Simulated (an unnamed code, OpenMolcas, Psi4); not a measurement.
# Timings for CH4FSi: PBE and more

CH4FSi (SMILES C[SiH]F) has 7 atoms, and is taken here as neutral and with spin multiplicity 4, which need not be its ground state.

Neighbour distances: Si–F 1.61 Å, Si–C 1.86 Å, Si–H 1.49 Å, C–H 1.09 Å. Single points, computed with Psi4 1.11. Settings: aug-cc-pVDZ (109 functions); unrestricted.

| Method | Energy (hartree) | Correlation energy (hartree) | Dipole (D) | Wall time | Hardware | Notes |
| --- | --- | --- | --- | --- | --- | --- |
| PBE | −429.30331 | – | 3.74 | 29 s | 1 thread, AMD EPYC 9R45 (Zen 5) |  |
| SVWN5 | −427.41638 | – | 3.87 | 30 s | 1 thread, AMD EPYC 9R45 (Zen 5) | also forces |
| TPSS | −429.64350 | – | 3.59 | 91 s | 1 thread, AMD EPYC 9R45 (Zen 5) | also forces |
| r²SCAN | −429.50814 | – | 3.79 | 79 s | 1 thread, Intel Xeon 6975P-C (Granite Rapids) | also forces |
| HF | −428.31709 | – | 3.87 | 14 s | 1 thread, Intel Xeon 6975P-C (Granite Rapids) | also forces |
| BHLYP | −429.51805 | – | 3.89 | 47 s | 1 thread, AMD EPYC 9R45 (Zen 5) | also forces |
| CAM-B3LYP | −429.54073 | – | 3.89 | 62 s | 1 thread, AMD EPYC 9R45 (Zen 5) | also forces |
| PBE0 | −429.32864 | – | 3.74 | 38 s | 1 thread, Intel Xeon 6975P-C (Granite Rapids) |  |
| B2PLYP | −429.34685 | – | – | 42 s | 1 thread, Intel Xeon 6975P-C (Granite Rapids) | 7 frozen orbitals; density fitting for correlation |
| MP2 | −428.75946 | −0.44237 | – | 12 s | 1 thread, Intel Xeon 6975P-C (Granite Rapids) | 7 frozen orbitals |
| MP3 | −428.78197 | −0.46488 | – | 46 s | 1 thread, AMD EPYC 7R43 (Zen 3) | 7 frozen orbitals |
| CCSD | −428.79393 | −0.47684 | – | 2.2 min | 1 thread, Intel Xeon Platinum 8581C (Emerald Rapids) | 7 frozen orbitals |

At the same numerical settings on the same kind of machine, TPSS took about 3.0 times as long as SVWN5, and CAM-B3LYP about 2.0 times. No ratio to SVWN5 is drawn for some of the others, since the runs differ in hardware or settings. MP2 gives 93 % of the correlation energy of CCSD. The T1 diagnostic reaches 0.046, so coupled cluster is less dependable here than usual.

The geometry is the same as above. Single points, computed with OpenMolcas 26.06. Settings: aug-cc-pVDZ (109 functions); unrestricted. Hardware for each run: 1 thread of an Intel Xeon Platinum 8259CL (Cascade Lake).

| Method | Energy (hartree) | Dipole (D) |
| --- | --- | --- |
| PBE | −429.30331 | 3.74 |
| r²SCAN | −429.50816 | 3.79 |
| HF | −428.31709 | 3.87 |
| PBE0 | −429.32864 | 3.74 |

The geometry is the same as above. Single points, run with the unnamed code. Settings: aug-cc-pVDZ (109 functions); unrestricted. Hardware for each run: 1 thread of an Arm Neoverse V2.

| Method | Energy (hartree) | Correlation energy (hartree) | Notes |
| --- | --- | --- | --- |
| PBE | −429.30331 | – |  |
| r²SCAN | −429.50815 | – |  |
| HF | −428.31709 | – |  |
| B3LYP | −429.61544 | – |  |
| B2PLYP | −429.34682 | – | 7 frozen orbitals |
| MP2 | −428.75946 | −0.44237 | 7 frozen orbitals |
| CCSD(T) | −428.80995 | −0.49286 | 7 frozen orbitals |

No ratio to PBE is drawn for the higher levels, because of different settings or searches for a lower state. MP2 gives 90 % of the correlation energy of CCSD(T).

The CCSD(T) run was launched with `dft run molecule.yaml --threads 1 --pin off --max-ram 3480MiB --events-out events.jsonl --progress --plain --runs-dir runs`.

Each time is the wall time of a single run on a host shared with other jobs, which makes it rough. Results belong to these settings; their convergence is not shown here.
